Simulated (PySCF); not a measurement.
# Timings for SiH2OBrCl: HF, CCSD and more

SiH2OBrCl (SMILES O[SiH](Cl)Br) has 6 atoms, and is taken here as neutral and with spin multiplicity 1. A run at the CCSD/def2-SVP level (92 basis functions) took 15 s in PySCF, on 1 thread of an Intel Xeon at 2.7 GHz. Every run below took under five minutes.

Neighbour distances include: Si–Br 2.21 Å, Si–Cl 2.04 Å, Si–O 1.62 Å, Si–H 1.47 Å. Single points, run with PySCF 2.14.0. Each run used 1 thread of an Intel Xeon at 2.7 GHz.
- HF (def2-SVP, 92 functions; also forces): 9.3 s; energy −3396.41384 hartree, HOMO–LUMO gap 15.90 eV, dipole 1.10 D
- B3LYP (6-31G*, 92 functions; Cartesian functions; also forces): 50 s; energy −3400.13420 hartree, HOMO–LUMO gap 8.27 eV, dipole 1.26 D
- PBE0 (def2-SVP, 92 functions; also forces): 34 s; energy −3399.16055 hartree, HOMO–LUMO gap 9.07 eV, dipole 1.18 D
- B2PLYP (6-31G**, 92 functions; 20 frozen orbitals): 22 s; energy −3399.33480 hartree
- MP2 (6-311G**, 126 functions; 20 frozen orbitals; also forces): 65 s; energy −3397.71834 hartree, correlation energy −0.70432 hartree
- CCSD (def2-SVP, 92 functions; 20 frozen orbitals): 15 s; energy −3397.08075 hartree, correlation energy −0.66691 hartree

At the same numerical settings on the same kind of machine, PBE0/def2-SVP took about 3.6 times as long as HF/def2-SVP. No ratio to HF/def2-SVP is drawn for the other higher levels, since the runs differ in settings.

The CCSD/def2-SVP run was launched with `OMP_NUM_THREADS=1 python input.py`.

Each time is the wall time of a single run on a shared host, where other jobs can slow it. The results hold for the settings shown, and need not be converged.
